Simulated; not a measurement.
# What PBE and MP2 cost for In2Ga2P4

In2Ga2P4 has 8 atoms, and is taken here as neutral and with spin multiplicity 1. A run at the MP2/def2-SVP level (188 basis functions) took 10 s, on 4 threads of an Arm Neoverse V1, building on an earlier run. Every run below took under a minute.

Neighbour distances: In–Ga 3.12 Å, In–P 2.75 to 2.95 Å, Ga–P 2.43 to 2.71 Å, P–P 2.20 to 2.28 Å. Single points, run with an electronic-structure code. Settings: no search from other starts; core potential; started from an earlier run. Each run used 4 threads of an Arm Neoverse V1.

| Method | Basis | Energy (hartree) | Correlation energy (hartree) | HOMO–LUMO gap (eV) | Dipole (D) | Wall time | Notes |
| --- | --- | --- | --- | --- | --- | --- | --- |
| PBE-D4 | def2-TZVP (344 functions) | −5594.47967 | – | 1.88 | 1.82 | 15 s | also forces |
| B97M-V | def2-TZVP (344 functions) | −5594.53923 | – | 2.04 | – | 56 s |  |
| r²SCAN-D4 | def2-TZVP (344 functions) | −5595.64722 | – | 2.12 | – | 32 s |  |
| LC-ωPBE | def2-TZVP (344 functions) | −5594.65124 | – | 6.91 | – | 22 s |  |
| PBE0-D4 | def2-TZVP (344 functions) | −5594.63288 | – | 3.19 | – | 40 s |  |
| MP2 | def2-SVP (188 functions) | −5588.07235 | −1.03424 | – | – | 10 s | 46 frozen orbitals |

No ratio to PBE-D4/def2-TZVP is drawn for the higher levels, since the runs differ in settings.

The MP2/def2-SVP run was launched with `dft run in.yaml --threads 4 --pin off --events-out ev --progress --plain --max-ram 4787MiB`.

Each time is the wall time of a single run on a shared host, where other jobs can slow it. The program was a development build of December 2026, and later builds may differ in speed. Results belong to these settings; their convergence is not shown here.
